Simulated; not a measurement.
# Timings for AlSiH6O: PBE, CCSD(T) and more

AlSiH6O has 9 atoms, and is taken here with a charge of +1 and with spin multiplicity 1. A run at the CCSD(T)/def2-TZVPP level (199 basis functions) needed 41 s, on 2 threads of an Arm Neoverse V2. Every run below took under a minute.

Neighbour distances: Al–O 1.65 Å, Si–H 1.47 to 1.59 Å, Al–H 1.55 to 1.74 Å, O–H 0.96 Å. Single points, run with an electronic-structure code. Settings: def2-TZVPP (199 functions). Hardware for each run: 2 threads of an Arm Neoverse V2.
- PBE-D4: 2.3 s; energy −610.18468 hartree
- r²SCAN-D4: 4.8 s; energy −610.46943 hartree
- B3LYP-D4: 2.8 s; energy −610.62481 hartree
- PBE0-D4: 2.9 s; energy −610.24063 hartree, HOMO–LUMO gap 8.14 eV
- ωB97M-V: 9.0 s; energy −610.48560 hartree
- CCSD(T) (11 frozen orbitals): 41 s; energy −609.55089 hartree, correlation energy −0.50100 hartree

With matching settings and hardware, r²SCAN-D4 took about 2.1 times as long as PBE-D4, ωB97M-V about 4.0 times and CCSD(T) about 18 times.

The CCSD(T) run was launched with `dft run in.yaml --threads 2 --pin off --events-out ev --progress --plain --max-ram 4352MiB`.

Each time is the wall time of a single run on a host shared with other jobs, which makes it rough. The times of the program are those of a development build of December 2026. Unless noted, its times include a search for a lower state from other starts. The results hold for the settings shown, and need not be converged.
